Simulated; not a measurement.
How long does CCSD(T) take for C3H12BOP?

C3H12BOP has 18 atoms, and is taken here as neutral and with spin multiplicity 1. A run at the CCSD(T)/def2-SVP level (148 basis functions) finished in 24 s, on 4 threads of an Arm Neoverse V2. Every run below took under a minute.

Neighbour distances include: C–O 1.41 Å, B–O 1.36 Å, B–C 1.57 Å, P–H 1.42 Å. No bond of normal length joins C3H9BO and PH3, which come within 3.03 Å. Single points, computed with an electronic-structure code. Hardware for each run: 4 threads of an Arm Neoverse V2.

Method     Basis                       Energy (hartree)  Correlation energy (hartree)  HOMO–LUMO gap (eV)  Dipole (D)  Wall time  Notes
LDA        def2-TZVPP (365 functions)  −559.83600        –                             5.98                –           2.0 s
BLYP-D4    def2-TZVPP (365 functions)  −563.02090        –                             6.14                –           3.4 s
B97M-V     def2-TZVPP (365 functions)  −563.01438        –                             6.83                –           15 s
r²SCAN-D4  def2-TZVPP (365 functions)  −562.94821        –                             6.73                0.93        7.5 s      also forces
BHLYP-D4   def2-TZVPP (365 functions)  −562.99101        –                             10.16               –           6.0 s
HSE06-D4   def2-TZVPP (365 functions)  −562.69289        –                             7.52                –           6.0 s
PBE0-D4    def2-TZVPP (365 functions)  −562.71429        –                             8.30                –           5.5 s
B2PLYP     def2-TZVPP (365 functions)  −562.78383        –                             –                   –           11 s       10 frozen orbitals
MP2        def2-TZVPP (365 functions)  −562.06433        −1.04532                      –                   –           7.0 s      10 frozen orbitals
RPA@PBE    def2-TZVPP (365 functions)  −562.74653        −1.79439                      –                   –           11 s       10 frozen orbitals
CCSD(T)    def2-SVP (148 functions)    −561.60529        −0.95217                      –                   –           24 s       10 frozen orbitals

On like hardware and at like settings, B2PLYP/def2-TZVPP took about 5.1 times as long as LDA/def2-TZVPP, MP2/def2-TZVPP about 3.4 times and RPA@PBE/def2-TZVPP about 5.1 times. No ratio to LDA/def2-TZVPP is drawn for r²SCAN-D4/def2-TZVPP or CCSD(T)/def2-SVP, since the runs differ in settings.

The CCSD(T)/def2-SVP run was launched with:
    dft run in.yaml --threads 4 --pin off --events-out ev --progress --plain --max-ram 11315MiB

Each time is the wall time of a single run on a host shared with other jobs, which makes it rough. The program was a development build of December 2026, and later builds may differ in speed. Unless noted, its times include a search for a lower state from other starts. Results belong to these settings; their convergence is not shown here.
